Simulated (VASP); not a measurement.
W2Al3Si2: results and run times by method

The system is a crystal of composition W2Al3Si2. A run at the r²SCAN level (7 atoms, 5×5×3 k mesh) finished in 4.2 min in VASP, with 1 MPI rank on an Intel Xeon Platinum 8375C (Ice Lake). Every run below took under five minutes.

Cell: 7 atoms, space group C2/m, edges of 3.762, 5.101 and 6.152 Å, angles of 79.7°, 90° and 111.6°, 15.38 Å³ per atom. Single points with forces and stress, run with VASP 6.6.1. Settings: no spin polarisation. Each run used 1 MPI rank on an Intel Xeon Platinum 8375C (Ice Lake).

Method  Basis                       k mesh  Gap (eV)  Pressure (GPa)  Largest force (eV/Å)  Wall time  Notes
PBEsol  PAW (Al, Si, W_sv), 500 eV  6×6×4   none      −8.9            0.888                 1.9 min    also fields on a grid
r²SCAN  PAW (Al, Si, W_sv), 550 eV  5×5×3   none      −9.3            0.933                 4.2 min

No ratio is drawn from the two times, since the runs differ in settings. The forces show that the atoms are well away from equilibrium. The time of r²SCAN includes a first step with PBE, which took 59 s.

Each step of the r²SCAN run was launched with:
    mpirun -np 1 vasp_std > vasp.out

Each time is the wall time of a single run on a shared host, where other jobs can slow it. The results hold for the settings shown, and need not be converged.
